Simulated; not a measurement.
# What HF and r²SCAN cost for C3H4BClN2

C3H4BClN2 (SMILES Bc1cc(Cl)[nH]n1) has 11 atoms, and is taken here as neutral and with spin multiplicity 1. A run at the r²SCAN-D4/def2-SVP level (122 basis functions) took 2.2 s, on 2 threads of an Intel Xeon Platinum 8259CL (Cascade Lake). Every run below took under ten seconds.

Neighbour distances include: C–Cl 1.71 Å, N–N 1.32 Å, C–N 1.34 to 1.36 Å, C–C 1.37 to 1.42 Å. Single points, run with an electronic-structure code. Each run used 2 threads of an Intel Xeon Platinum 8259CL (Cascade Lake).
- r²SCAN-D4 (def2-SVP, 122 functions; no search from other starts): 2.2 s; energy −710.73315 hartree, HOMO–LUMO gap 4.04 eV
- HF (STO-3G, 43 functions): 0.36 s; energy −700.92504 hartree

No ratio is drawn from the two times, since the runs differ in settings.

The r²SCAN-D4/def2-SVP run was launched with `dft run input.yaml --threads 2 --pin off --max-ram 5220MiB --events-out events.jsonl --progress --plain --runs-dir runs`.

Each time is the wall time of a single run on a host shared with other jobs, which makes it rough. The times of the program are those of a development build of December 2026. Unless noted, its times include a search for a lower state from other starts. Results belong to these settings; their convergence is not shown here.
